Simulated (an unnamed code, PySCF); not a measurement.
# C6H12HgNO4: results and run times by method

C6H12HgNO4 has 24 atoms, and is taken here with a charge of −1 and with spin multiplicity 1. A run at the B3LYP/def2-SVP level (246 basis functions) finished in 11 s in the unnamed code, on 8 threads of an Intel Xeon 6975P-C (Granite Rapids).

Neighbour distances include: Hg–O 2.42 to 2.46 Å, Hg–N 2.10 Å, C–O 1.25 Å, C–N 1.45 Å. Single points, run with the unnamed code.

| Method | Basis | Energy (hartree) | Correlation energy (hartree) | HOMO–LUMO gap (eV) | Wall time | Hardware | Notes |
| --- | --- | --- | --- | --- | --- | --- | --- |
| PBE | def2-mTZVP (301 functions) | −744.62946 | – | 2.47 | 4.5 s | 8 threads, Intel Xeon Platinum 8488C (Sapphire Rapids) | core potential; also forces |
| r²SCAN-D4 | def2-SVPD (363 functions) | −744.43235 | – | 2.86 | 4.8 s | 8 threads, Intel Xeon Platinum 8488C (Sapphire Rapids) | no search from other starts; core potential |
| HF | def2-SVP (246 functions) | −740.20135 | – | 11.32 | 10 s | 8 threads, Intel Xeon 6975P-C (Granite Rapids) | core potential; also forces |
| B3LYP | def2-SVP (246 functions) | −744.67310 | – | 4.17 | 11 s | 8 threads, Intel Xeon 6975P-C (Granite Rapids) | core potential; also forces |
| PBE0 | def2-SVP (246 functions) | −743.95701 | – | 4.63 | 11 s | 8 threads, Intel Xeon 6975P-C (Granite Rapids) | core potential; also forces |
| BCCD(T) | ANO-RCC-MB (110 functions) | −20211.88432 | −0.71508 | – | 8.7 s | 8 threads, Intel Xeon 6975P-C (Granite Rapids) | 45 frozen orbitals; low accuracy setting |

On like hardware and at like settings, PBE0/def2-SVP took about 1.1 times as long as HF/def2-SVP. No ratio to HF/def2-SVP is drawn for BCCD(T)/ANO-RCC-MB, since the runs differ in settings.

The geometry is the same as above. Single points with forces, run with PySCF 2.14.0. Settings: def2-SVP (246 functions); core potential.

| Method | Energy (hartree) | HOMO–LUMO gap (eV) | Notes |
| --- | --- | --- | --- |
| PBE | −743.97199 | 2.52 | density fitting with def2-universal-jkfit |
| r²SCAN | −744.37400 | 2.87 | density fitting with def2-universal-jkfit |
| HF | −740.20135 | 11.32 |  |
| PBE0 | −743.95701 | 4.63 | density fitting with def2-universal-jkfit |

No ratio to PBE is drawn for r²SCAN or PBE0, because of different hardware or possibly different loads on the hosts.

The B3LYP/def2-SVP run was launched with `dft run molecule.yaml --threads 8 --pin off --max-ram 17400MiB --events-out events.jsonl --progress --plain --runs-dir runs`.

Each time is the wall time of a single run on a shared host, where other jobs can slow it. The unnamed code was a development build of December 2026, and later builds may differ in speed. Unless noted, its times include a search for a lower state from other starts. The results hold for the settings shown, and need not be converged.
